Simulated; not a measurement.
# How long does B3LYP take for C5H12?

C5H12 (SMILES CC(C)(C)C) has 17 atoms, and is taken here as neutral and with spin multiplicity 3, which need not be its ground state. A run at the B3LYP/6-31G* level (99 basis functions) took 2.0 min, on 1 thread of an Arm Neoverse V2. Every run below took under five minutes.

Neighbour distances: C–C 1.53 Å, C–H 1.09 Å. Single points, computed with an electronic-structure code. Settings: unrestricted. Each run used 1 thread of an Arm Neoverse V2.

| Method | Basis | Energy (hartree) | Wall time |
| --- | --- | --- | --- |
| HF | 3-21G (69 functions) | −194.82678 | 19 s |
| B3LYP | 6-31G* (99 functions) | −197.42400 | 2.0 min |

No cost ratio is given, since the runs differ in settings.

The B3LYP/6-31G* run was launched with `dft run run.yaml --threads 1 --pin off --max-ram 3480MiB --events-out events.jsonl --progress --plain --runs-dir runs`.

Each time is the wall time of a single run on a host shared with other jobs, which makes it rough. The times of the program are those of a development build of December 2026. Unless noted, its times include a search for a lower state from other starts. Results belong to these settings; their convergence is not shown here.
